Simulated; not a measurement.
# How long does r²SCAN take for CoAs?

The system is a crystal of composition CoAs. A run at the r²SCAN level (2 atoms, 14×14×14 k mesh) needed 19 s, on 1 thread of an Arm Neoverse V2. Every run below took under a minute.

Cell: 2 atoms, space group F-43m, edges of 3.701 Å, angles of 60°, 17.93 Å³ per atom. Single points with forces and stress, run with an electronic-structure code. Settings: a 14×14×14 k mesh. Hardware for each run: 1 thread of an Arm Neoverse V2.

| Method | Basis | Gap (eV) | Pressure (GPa) | Wall time | Notes |
| --- | --- | --- | --- | --- | --- |
| PBE | PAW, 420 eV | none | 0.0 | 33 s | spin-polarised; also populations |
| r²SCAN | PAW, 500 eV | none | −3.1 | 19 s | no spin polarisation; also fields on a grid |

No ratio is drawn from the two times, since the runs differ in settings.

The r²SCAN run was launched with `dft run input.yaml --threads 1 --pin off --max-ram 2560MiB --backend cpu --events-out ev --progress --plain --runs-dir out`.

Times are wall-clock times, each measured once on a shared host, where other jobs can slow it. The times of the program are those of a development build of December 2026. Some runs may not have reached the lowest state. Results belong to these settings; their convergence is not shown here.
